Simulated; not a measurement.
# What PBE and PBE0 cost for CB3

CB3 has 4 atoms, and is taken here with a charge of +1 and with spin multiplicity 3, which need not be its ground state. A run at the PBE0-D4/def2-TZVP level (124 basis functions) took 1.1 s, on 4 threads of an Arm Neoverse V2. Every run below took under ten seconds.

Neighbour distances: B–C 1.42 Å, B–B 1.65 to 1.81 Å. Single points, run with an electronic-structure code. Settings: def2-TZVP (124 functions); unrestricted; no search from other starts. Each one ran with 4 threads of an Arm Neoverse V2.

| Method | Energy (hartree) | Wall time | Notes |
| --- | --- | --- | --- |
| PBE-D4 | −111.86477 | 2.6 s | started from an earlier run |
| r²SCAN-D4 | −111.95210 | 1.6 s | started from an earlier run |
| PBE0-D4 | −111.85834 | 1.1 s |  |

No ratio to PBE-D4 is drawn for r²SCAN-D4 or PBE0-D4, because of different settings or a start from an earlier run. ⟨S²⟩ of the unrestricted determinant reaches 2.51, against 2.00 for a pure spin state.

The PBE0-D4 run was launched with `dft run in.yaml --threads 4 --pin off --events-out ev --progress --plain --max-ram 3916MiB`.

Times are wall-clock times, each measured once on a shared host, where other jobs can slow it. The program was a development build of December 2026, and later builds may differ in speed. The results hold for the settings shown, and need not be converged.
